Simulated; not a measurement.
# Timings for SnGeNH5O: HF and r²SCAN

SnGeNH5O has 9 atoms, and is taken here as neutral and with spin multiplicity 1. A run at the r²SCAN-D4/def2-SVP level (111 basis functions) needed 1.7 s, on 2 threads of an Intel Xeon Platinum 8375C (Ice Lake).

Neighbour distances include: Sn–Ge 2.70 Å, Sn–O 2.00 Å, Ge–N 1.86 Å, Ge–H 1.54 to 1.57 Å. Single points, computed with an electronic-structure code. Each run used 2 threads of an Intel Xeon Platinum 8375C (Ice Lake).
- r²SCAN-D4 (def2-SVP, 111 functions; no search from other starts; core potential): 1.7 s; energy −2423.94046 hartree, HOMO–LUMO gap 1.93 eV
- HF (STO-3G, 60 functions): 0.79 s; energy −8145.52709 hartree

No ratio is drawn from the two times, since the runs differ in settings.

The r²SCAN-D4/def2-SVP run was launched with `dft run input.yaml --threads 2 --pin off --max-ram 4350MiB --events-out events.jsonl --progress --plain --runs-dir runs`.

Each time is the wall time of a single run on a shared host, where other jobs can slow it. The program was a development build of December 2026, and later builds may differ in speed. Unless noted, its times include a search for a lower state from other starts. Results belong to these settings; their convergence is not shown here.
